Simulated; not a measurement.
C9H12: results and run times by method

C9H12 (SMILES CC1=CCC2C=CCC12) has 21 atoms, and is taken here as neutral and with spin multiplicity 1. A run at the r²SCAN-D4/def2-SVP level (186 basis functions) took 5.1 s, on 4 threads of an Arm Neoverse V1. Every run below took under ten seconds.

Neighbour distances: C–C 1.32 to 1.55 Å, C–H 1.08 to 1.09 Å. Single points, computed with an electronic-structure code. Hardware for each run: 4 threads of an Arm Neoverse V1.

Method     Basis                     Energy (hartree)  Wall time  Notes
r²SCAN-D4  def2-SVP (186 functions)  −349.68273        5.1 s      no search from other starts
HF         STO-3G (57 functions)     −343.62906        0.65 s

No ratio is drawn from the two times, since the runs differ in settings.

The r²SCAN-D4/def2-SVP run was launched with:
    dft run input.yaml --threads 4 --pin off --max-ram 8700MiB --events-out events.jsonl --progress --plain --runs-dir runs

Times are wall-clock times, each measured once on a host shared with other jobs, which makes it rough. The program was a development build of December 2026, and later builds may differ in speed. Unless noted, its times include a search for a lower state from other starts. The results hold for the settings shown, and need not be converged.
